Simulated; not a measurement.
# Timings for GeSiH5O2Cl: HF and r²SCAN

GeSiH5O2Cl (SMILES O.[H][Ge-]=[O+][SiH2]Cl) has 10 atoms, and is taken here as neutral and with spin multiplicity 1. A run at the r²SCAN-D4/def2-SVP level (121 basis functions) finished in 2.9 s, on 2 threads of an AMD EPYC 7R43 (Zen 3).

Neighbour distances include: Ge–O 1.87 Å, Si–Cl 2.06 Å, Si–O 1.59 Å, Ge–H 1.69 Å. No bond of normal length joins GeSiH3OCl and H2O, which come within 2.13 Å. Single points, run with an electronic-structure code. Each one ran with 2 threads of an AMD EPYC 7R43 (Zen 3).

| Method | Basis | Energy (hartree) | HOMO–LUMO gap (eV) | Wall time | Notes |
| --- | --- | --- | --- | --- | --- |
| r²SCAN-D4 | def2-SVP (121 functions) | −2979.49855 | 3.89 | 2.9 s | no search from other starts |
| HF | STO-3G (51 functions) | −2942.55336 | – | 0.43 s |  |

No cost ratio is given, since the runs differ in settings.

The r²SCAN-D4/def2-SVP run was launched with `dft run input.yaml --threads 2 --pin off --max-ram 4350MiB --events-out events.jsonl --progress --plain --runs-dir runs`.

Each time is the wall time of a single run on a shared host, where other jobs can slow it. The times of the program are those of a development build of December 2026. Unless noted, its times include a search for a lower state from other starts. Results belong to these settings; their convergence is not shown here.
